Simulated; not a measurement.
# Timings for C4H5F3: LDA, CCSD(T) and more

C4H5F3 (SMILES CC(F)=CC(F)F) has 12 atoms, and is taken here as neutral and with spin multiplicity 1. A run at the CCSD(T)/def2-TZVPP level (287 basis functions) finished in 10 min, on 4 threads of an Arm Neoverse V2.

Neighbour distances: C–F 1.34 to 1.36 Å, C–C 1.32 to 1.48 Å, C–H 1.08 to 1.09 Å. Single points, computed with an electronic-structure code. Hardware for each run: 4 threads of an Arm Neoverse V2.

| Method | Basis | Energy (hartree) | Correlation energy (hartree) | HOMO–LUMO gap (eV) | Dipole (D) | Wall time | Notes |
| --- | --- | --- | --- | --- | --- | --- | --- |
| LDA | def2-TZVPP (287 functions) | −451.80414 | – | 5.33 | – | 1.4 s |  |
| revPBE-D4 | def2-TZVPP (287 functions) | −455.01800 | – | 5.42 | – | 2.4 s |  |
| B97M-V | def2-TZVPP (287 functions) | −455.03675 | – | 5.99 | – | 11 s |  |
| r²SCAN-D4 | def2-TZVPP (287 functions) | −454.92681 | – | 5.86 | 3.09 | 5.0 s | also forces |
| HSE06-D4 | def2-TZVPP (287 functions) | −454.65269 | – | 6.90 | – | 3.3 s |  |
| LC-ωPBE | def2-TZVPP (287 functions) | −454.87499 | – | 12.77 | – | 2.8 s |  |
| PBE0-D4 | def2-TZVPP (287 functions) | −454.67399 | – | 7.69 | – | 3.1 s |  |
| PBE-QIDH | def2-TZVPP (287 functions) | −454.60542 | – | – | – | 8.5 s | 7 frozen orbitals |
| MP2 | def2-QZVPP (549 functions) | −454.40132 | −1.50742 | – | – | 37 s | 7 frozen orbitals |
| RPA@PBE | def2-TZVPP (287 functions) | −454.95643 | −2.16440 | – | – | 8.5 s | 7 frozen orbitals |
| CCSD(T) | def2-TZVPP (287 functions) | −454.34928 | −1.47507 | – | – | 10 min | 7 frozen orbitals |

At the same numerical settings on the same kind of machine, PBE-QIDH/def2-TZVPP took about 6.1 times as long as LDA/def2-TZVPP, RPA@PBE/def2-TZVPP about 6.1 times and CCSD(T)/def2-TZVPP about 430 times. No ratio to LDA/def2-TZVPP is drawn for r²SCAN-D4/def2-TZVPP or MP2/def2-QZVPP, since the runs differ in settings.

The CCSD(T)/def2-TZVPP run was launched with `dft run in.yaml --threads 4 --pin off --events-out ev --progress --plain --max-ram 11315MiB`.

Times are wall-clock times, each measured once on a host shared with other jobs, which makes it rough. The program was a development build of December 2026, and later builds may differ in speed. Unless noted, its times include a search for a lower state from other starts. The results hold for the settings shown, and need not be converged.
